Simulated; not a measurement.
# Timings for InSiH4OF: HF and r²SCAN

InSiH4OF has 8 atoms, and is taken here as neutral and with spin multiplicity 1. A run at the r²SCAN-D4/def2-SVP level (92 basis functions) finished in 3.6 s, on 1 thread of an Intel Xeon Platinum 8259CL (Cascade Lake). Every run below took under ten seconds.

Neighbour distances include: In–Si 3.15 Å, In–O 2.22 Å, Si–F 1.70 Å, Si–O 1.57 Å. No bond of normal length joins InSiH2OF, H and H, which come within 0.80 Å. Single points, computed with an electronic-structure code. Each run used 1 thread of an Intel Xeon Platinum 8259CL (Cascade Lake).

| Method | Basis | Energy (hartree) | HOMO–LUMO gap (eV) | Wall time | Notes |
| --- | --- | --- | --- | --- | --- |
| r²SCAN-D4 | def2-SVP (92 functions) | −656.93482 | 4.49 | 3.6 s | no search from other starts; core potential |
| HF | STO-3G (50 functions) | −6142.64275 | – | 1.1 s |  |

No ratio is drawn from the two times, since the runs differ in settings.

The r²SCAN-D4/def2-SVP run was launched with `dft run input.yaml --threads 1 --pin off --max-ram 2610MiB --events-out events.jsonl --progress --plain --runs-dir runs`.

Times are wall-clock times, each measured once on a shared host, where other jobs can slow it. The program was a development build of December 2026, and later builds may differ in speed. Unless noted, its times include a search for a lower state from other starts. Results belong to these settings; their convergence is not shown here.
